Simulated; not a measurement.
# Timings for C2H2BFLi: r²SCAN, CCSD(T) and more

C2H2BFLi has 7 atoms, and is taken here with a charge of +1 and with spin multiplicity 1. A run at the CCSD(T)/def2-TZVP level (150 basis functions) finished in 32 s, on 1 thread of an Arm Neoverse V2.

Neighbour distances include: B–F 1.29 Å, C–C 1.21 Å, B–C 1.55 Å, Li–C 2.25 to 2.30 Å. Single points, run with an electronic-structure code. Each run used 1 thread of an Arm Neoverse V2.

| Method | Basis | Energy (hartree) | Wall time | Notes |
| --- | --- | --- | --- | --- |
| r²SCAN-D4 | def2-SVP (75 functions) | −209.12793 | 1.7 s | no search from other starts |
| HF | STO-3G (27 functions) | −205.55723 | 0.12 s |  |

No cost ratio is given, since the runs differ in settings.

Another geometry was used too. Neighbour distances include: B–F 1.30 Å, C–C 1.22 Å, B–C 1.54 Å, Li–C 2.23 to 2.45 Å. Single point, run with an electronic-structure code. Settings: def2-TZVP (150 functions). CCSD(T) (4 frozen orbitals) took 32 s on 1 thread of an Arm Neoverse V2. Result: energy −209.08147 hartree, correlation energy −0.71525 hartree.

The CCSD(T)/def2-TZVP run was launched with `dft run input.yaml --threads 1 --pin off --max-ram 2610MiB --events-out events.jsonl --progress --plain --runs-dir runs`.

Times are wall-clock times, each measured once on a host shared with other jobs, which makes it rough. The times of the program are those of a development build of December 2026. Unless noted, its times include a search for a lower state from other starts. The results hold for the settings shown, and need not be converged.
